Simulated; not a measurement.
# How long does CCSD(T) take for C2H5FOS?

C2H5FOS has 10 atoms, and is taken here as neutral and with spin multiplicity 1. A run at the CCSD(T)/def2-TZVPP level (236 basis functions) needed 85 s, on 4 threads of a virtual AMD Turin. Every run below took under five minutes.

Neighbour distances include: C–S 1.76 Å, C–O 1.21 Å, C–C 1.50 Å, S–H 1.34 Å. No bond of normal length joins C2H4OS and HF, which come within 1.65 Å. The geometry need not be a minimum. Single points, run with an electronic-structure code. Each one ran with 4 threads of a virtual AMD Turin.

| Method | Basis | Energy (hartree) | Correlation energy (hartree) | HOMO–LUMO gap (eV) | Wall time | Notes |
| --- | --- | --- | --- | --- | --- | --- |
| LDA | def2-TZVPP (236 functions) | −649.34291 | – | – | 1.0 s |  |
| PBE-D4 | def2-TZVPP (236 functions) | −652.18243 | – | – | 1.6 s |  |
| B97M-V | def2-TZVPP (236 functions) | −652.46108 | – | – | 5.5 s |  |
| r²SCAN-D4 | def2-TZVPP (236 functions) | −652.47167 | – | – | 2.7 s |  |
| HF | STO-3G (34 functions) | −642.71576 | – | – | 0.15 s |  |
| B3LYP-D4 | def2-TZVPP (236 functions) | −652.65607 | – | – | 1.9 s |  |
| PBE0-D4 | def2-TZVPP (236 functions) | −652.21678 | – | 7.10 | 2.0 s |  |
| ωB97M-V | def2-TZVPP (236 functions) | −652.50998 | – | – | 4.6 s |  |
| B2PLYP | def2-TZVPP (236 functions) | −652.32197 | – | – | 3.8 s | 9 frozen orbitals |
| MP2 | def2-QZVPP (448 functions) | −651.73052 | −1.09587 | – | 16 s | 9 frozen orbitals |
| RPA@PBE | def2-TZVPP (236 functions) | −652.15499 | −1.60654 | – | 3.9 s | 9 frozen orbitals |
| CCSD(T) | def2-TZVPP (236 functions) | −651.69984 | −1.08790 | – | 85 s | 9 frozen orbitals |

At the same numerical settings on the same kind of machine, B2PLYP/def2-TZVPP took about 2.4 times as long as PBE-D4/def2-TZVPP, RPA@PBE/def2-TZVPP about 2.5 times and CCSD(T)/def2-TZVPP about 54 times. No ratio to PBE-D4/def2-TZVPP is drawn for MP2/def2-QZVPP, since the runs differ in settings.

The CCSD(T)/def2-TZVPP run was launched with `dft run in.yaml --threads 4 --pin off --events-out ev --progress --plain --max-ram 9574MiB`.

Each time is the wall time of a single run on a shared host, where other jobs can slow it. The times of the program are those of a development build of December 2026. Unless noted, its times include a search for a lower state from other starts. Results belong to these settings; their convergence is not shown here.
